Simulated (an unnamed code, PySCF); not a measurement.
# The cost of calculations on C2H7BN2

C2H7BN2 (SMILES C=CB(N)N) has 12 atoms, and is taken here as neutral and with spin multiplicity 1.

Neighbour distances include: C–C 1.34 Å, B–N 1.42 Å, B–C 1.58 Å, N–H 1.01 Å. NMR calculations, computed with PySCF 2.14.0 (with in-house routines). Settings: pcSseg-2 (278 functions); density fitting. Hardware for each run: 1 thread of an Arm Neoverse V1.

| Method | Mean C shielding (ppm) | Mean H shielding (ppm) | HOMO–LUMO gap (eV) | Wall time |
| --- | --- | --- | --- | --- |
| OPBE | 45.7 | 27.35 | 4.45 | 42 s |
| PBE | 35.9 | 27.36 | 4.38 | 51 s |
| B3LYP | 34.8 | 27.63 | 6.26 | 35 s |
| B97-2 | 41.9 | 27.59 | 6.41 | 35 s |
| PBE0 | 39.0 | 27.41 | 6.72 | 29 s |

On like hardware and at like settings, PBE0 took about 0.57 times as long as PBE. A ratio under one can come from fewer iterations or a quieter host.

Neighbour distances include: C–C 1.34 Å, B–N 1.42 Å, B–C 1.58 Å, N–H 1.01 Å. Single points, run with the unnamed code. Hardware for each run: 2 threads of an Intel Xeon at 2.7 GHz.

| Method | Basis | Energy (hartree) | Correlation energy (hartree) | Notes |
| --- | --- | --- | --- | --- |
| MP2 | def2-TZVPP (253 functions) | −214.40742 | −0.84967 | 5 frozen orbitals |
| CCSD(T) | def2-SVP (105 functions) | −214.07522 | −0.76213 | 5 frozen orbitals |

Another geometry was used too. Neighbour distances include: C–C 1.33 Å, B–N 1.40 to 1.41 Å, B–C 1.57 Å, N–H 1.00 Å. Single point, run with the unnamed code. Settings: def2-SVP (105 functions); no search from other starts. r²SCAN-D4 result: energy −214.55897 hartree.

The MP2/def2-TZVPP run was launched with `dft run input.yaml --threads 2 --pin off --max-ram 4350MiB --events-out events.jsonl --progress --plain --runs-dir runs`.

Times are wall-clock times, each measured once on a shared host, where other jobs can slow it. The unnamed code was a development build of December 2026. The results hold for the settings shown, and need not be converged.
